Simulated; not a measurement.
# Si11AsO23: results and run times by method

The system is a supercell of composition Si11AsO23 with a charge of +1 per cell. A run at the HSE06 level (35 atoms, 1×1×1 shifted k mesh) finished in 20 s, on 8 threads of an Arm Neoverse V2, building on an earlier run. Every run below took under a minute.

Cell: 35 atoms, edges of 7.454, 7.454 and 10.042 Å, angles of 70.3°, 70.3° and 71.4°, 13.75 Å³ per atom. Single points with forces, run with an electronic-structure code. Settings: a 1×1×1 shifted k mesh; no spin polarisation. Each run used 8 threads of an Arm Neoverse V2.

| Method | Basis | Gap (eV) | Largest force (eV/Å) | Wall time | Notes |
| --- | --- | --- | --- | --- | --- |
| PBE | PAW (an earlier set), 550 eV | 4.01 | 0.020 | 3.3 s |  |
| r²SCAN | PAW (an earlier set), 500 eV | 4.66 | 0.703 | 4.5 s |  |
| HSE06 | PAW (an earlier set), 420 eV | 5.76 | 0.953 | 20 s | started from an earlier run; also populations and analysis of states |

No ratio to PBE is drawn for r²SCAN or HSE06, since the runs differ in settings.

The HSE06 run was launched with `dft run input.yaml --threads 8 --pin off --max-ram 18841MiB --backend cpu --events-out ev --progress --plain --runs-dir out`.

Times are wall-clock times, each measured once on a shared host, where other jobs can slow it. The program was a development build of December 2026, and later builds may differ in speed. Gaps lie between the cell's highest filled and lowest empty level on the k mesh. The 1×1×1 mesh is coarse, and a denser one would cost more. Results belong to these settings; their convergence is not shown here.
